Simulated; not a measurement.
C5H5NSe: results and run times by method

C5H5NSe (SMILES C=Cc1cnc[se]1) has 12 atoms, and is taken here as neutral and with spin multiplicity 1. A run at the r²SCAN-D4/def2-SVP level (141 basis functions) finished in 2.5 s, on 4 threads of an Arm Neoverse V1. Every run below took under ten seconds.

Neighbour distances: C–Se 1.88 Å, C–N 1.28 to 1.35 Å, C–C 1.33 to 1.44 Å, C–H 1.08 Å. Single points, run with an electronic-structure code. Each one ran with 4 threads of an Arm Neoverse V1.

Method     Basis                     Energy (hartree)  Wall time  Notes
r²SCAN-D4  def2-SVP (141 functions)  −2649.18521       2.5 s      no search from other starts
HF         STO-3G (53 functions)     −2617.15718       0.26 s

No cost ratio is given, since the runs differ in settings.

The r²SCAN-D4/def2-SVP run was launched with:
    dft run input.yaml --threads 4 --pin off --max-ram 7830MiB --events-out events.jsonl --progress --plain --runs-dir runs

Each time is the wall time of a single run on a shared host, where other jobs can slow it. The times of the program are those of a development build of December 2026. Unless noted, its times include a search for a lower state from other starts. Results belong to these settings; their convergence is not shown here.
